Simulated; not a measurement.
# CH5Ge2N at 2 levels of theory: results, times and hardware

CH5Ge2N has 9 atoms, and is taken here as neutral and with spin multiplicity 1. A run at the r²SCAN-D4/def2-SVP level (117 basis functions) took 3.6 s, on 2 threads of an Intel Xeon at 2.5 GHz (Skylake/Cascade Lake).

Neighbour distances: Ge–N 1.66 to 1.81 Å, Ge–H 1.68 Å, C–H 1.08 to 1.09 Å. No bond of normal length joins CH4 and Ge2NH, which come within 2.99 Å. Single points, computed with an electronic-structure code. Each one ran with 2 threads of an Intel Xeon at 2.5 GHz (Skylake/Cascade Lake).
- r²SCAN-D4 (def2-SVP, 117 functions; no search from other starts): 3.6 s; energy −4249.17585 hartree, HOMO–LUMO gap 2.05 eV
- HF (STO-3G, 51 functions): 1.0 s; energy −4197.49306 hartree

No cost ratio is given, since the runs differ in settings.

The r²SCAN-D4/def2-SVP run was launched with `dft run input.yaml --threads 2 --pin off --max-ram 4350MiB --events-out events.jsonl --progress --plain --runs-dir runs`.

Times are wall-clock times, each measured once on a host shared with other jobs, which makes it rough. The program was a development build of December 2026, and later builds may differ in speed. Unless noted, its times include a search for a lower state from other starts. Results belong to these settings; their convergence is not shown here.
